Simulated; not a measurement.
# Timings for Si2PH5F: HF and r²SCAN

Si2PH5F (SMILES F[SiH][SiH2]P) has 9 atoms, and is taken here as neutral and with spin multiplicity 2. A run at the r²SCAN-D4/def2-SVP level (93 basis functions) needed 2.2 s, on 2 threads of an Intel Xeon 6975P-C (Granite Rapids).

Neighbour distances include: Si–P 2.25 Å, Si–Si 2.29 Å, Si–F 1.63 Å, P–H 1.38 Å. Single points, computed with an electronic-structure code. Settings: unrestricted. Each one ran with 2 threads of an Intel Xeon 6975P-C (Granite Rapids).

| Method | Basis | Energy (hartree) | Wall time | Notes |
| --- | --- | --- | --- | --- |
| r²SCAN-D4 | def2-SVP (93 functions) | −1022.68850 | 2.2 s | no search from other starts |
| HF | STO-3G (37 functions) | −1009.04059 | 0.22 s |  |

No ratio is drawn from the two times, since the runs differ in settings.

The r²SCAN-D4/def2-SVP run was launched with `dft run input.yaml --threads 2 --pin off --max-ram 4350MiB --events-out events.jsonl --progress --plain --runs-dir runs`.

Each time is the wall time of a single run on a shared host, where other jobs can slow it. The times of the program are those of a development build of December 2026. Unless noted, its times include a search for a lower state from other starts. Results belong to these settings; their convergence is not shown here.
